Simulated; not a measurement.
# What PBE and r²SCAN cost for Bi2O5

The system is a crystal of composition Bi2O5. A run at the r²SCAN level (7 atoms, 8×8×8 k mesh) needed 49 s, on 1 thread of an Intel Xeon at 2.7 GHz.

Starting cell: 7 atoms, space group Cmmm, edges of 7.421, 7.421 and 4.102 Å, angles of 90°, 90° and 147°, 17.59 Å³ per atom. Relaxation of cell and atoms, run with an electronic-structure code. Settings: plane waves to 420 eV with PAW; an 8×8×8 k mesh; no spin polarisation. PBE took 5.0 min on 1 thread of an Intel Xeon at 2.7 GHz. Result: relaxed volume 17.55 Å³/atom, no gap.

Another cell: 7 atoms, space group Cmmm, edges of 7.406, 7.406 and 4.081 Å, angles of 90°, 90° and 146.7°, 17.55 Å³ per atom. Single point with forces and stress, run with an electronic-structure code. Settings: plane waves to 500 eV with PAW; an 8×8×8 k mesh; no spin polarisation. r²SCAN took 49 s on 1 thread of an Intel Xeon at 2.7 GHz. Result: no gap, pressure −5.1 GPa, largest force 0.263 eV/Å.

The r²SCAN run was launched with `dft run input.yaml --threads 1 --pin off --max-ram 2560MiB --backend cpu --events-out ev --progress --plain --runs-dir out`.

Times are wall-clock times, each measured once on a host shared with other jobs, which makes it rough. The times of the program are those of a development build of December 2026. Results belong to these settings; their convergence is not shown here.
